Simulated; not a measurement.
# Hf2O4: results and run times by method

Hf2O4 has 6 atoms, and is taken here as neutral and with spin multiplicity 1. A run at the CCSD(T)/def2-TZVP level (204 basis functions) finished in 3.2 min, on 4 threads of an Arm Neoverse V2, building on an earlier run. Every run below took under five minutes.

Neighbour distances: Hf–Hf 2.98 Å, Hf–O 1.78 to 1.98 Å. Single points, run with an electronic-structure code. Settings: def2-TZVP (204 functions); no search from other starts; core potential; started from an earlier run. Each run used 4 threads of an Arm Neoverse V2.

| Method | Energy (hartree) | Correlation energy (hartree) | HOMO–LUMO gap (eV) | Wall time | Notes |
| --- | --- | --- | --- | --- | --- |
| PBE-D4 | −397.10141 | – | 2.59 | 1.9 s |  |
| r²SCAN-D4 | −397.25384 | – | 3.24 | 3.8 s |  |
| LC-ωPBE | −397.16510 | – | 9.10 | 2.4 s |  |
| PBE0-D4 | −396.99012 | – | 4.61 | 4.2 s | also forces |
| B2PLYP | −396.94086 | – | – | 4.7 s | 4 frozen orbitals |
| RPA@PBE | −396.85243 | −2.22222 | – | 5.5 s | 4 frozen orbitals |
| CCSD(T) | −396.32278 | −1.57041 | – | 3.2 min | 4 frozen orbitals |

No ratio to PBE-D4 is drawn for the higher levels, because of different settings or a start from an earlier run.

The CCSD(T) run was launched with `dft run in.yaml --threads 4 --pin off --events-out ev --progress --plain --max-ram 4787MiB`.

Times are wall-clock times, each measured once on a shared host, where other jobs can slow it. The program was a development build of December 2026, and later builds may differ in speed. The results hold for the settings shown, and need not be converged.
